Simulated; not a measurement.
# Timings for CH5GeS: r²SCAN, CCSD(T) and more

CH5GeS (SMILES [CH3][GeH2][S-]) has 8 atoms, and is taken here with a charge of −1 and with spin multiplicity 1. A run at the CCSD(T)/def2-SVPD level (125 basis functions) needed 15 s, on 2 threads of an Arm Neoverse V1.

Neighbour distances: Ge–S 2.15 Å, Ge–C 1.99 Å, Ge–H 1.57 Å, C–H 1.10 Å. Single points, computed with an electronic-structure code. Hardware for each run: 2 threads of an Arm Neoverse V1.

| Method | Basis | Energy (hartree) | Correlation energy (hartree) | HOMO–LUMO gap (eV) | Wall time | Notes |
| --- | --- | --- | --- | --- | --- | --- |
| PBE0 | def2-TZVPD (182 functions) | −2515.96251 | – | 4.71 | 5.1 s | also forces |
| MP2 | def2-TZVPPD (227 functions) | −2514.39911 | −0.63402 | – | 4.8 s | 15 frozen orbitals |
| CCSD(T) | def2-SVPD (125 functions) | −2513.92431 | −0.59713 | – | 15 s | 15 frozen orbitals |

No ratio to PBE0/def2-TZVPD is drawn for MP2/def2-TZVPPD or CCSD(T)/def2-SVPD, since the runs differ in settings.

Another geometry was used too. Neighbour distances: Ge–S 2.09 Å, Ge–C 2.00 Å, Ge–H 1.57 Å, C–H 1.09 Å. Single point, computed with an electronic-structure code. Settings: def2-SVPD (125 functions); no search from other starts. r²SCAN-D4 took 2.2 s on 2 threads of an Arm Neoverse V1. Result: energy −2515.92206 hartree.

The CCSD(T)/def2-SVPD run was launched with `dft run input.yaml --threads 2 --pin off --max-ram 4350MiB --events-out events.jsonl --progress --plain --runs-dir runs`.

Each time is the wall time of a single run on a host shared with other jobs, which makes it rough. The program was a development build of December 2026, and later builds may differ in speed. Unless noted, its times include a search for a lower state from other starts. The results hold for the settings shown, and need not be converged.
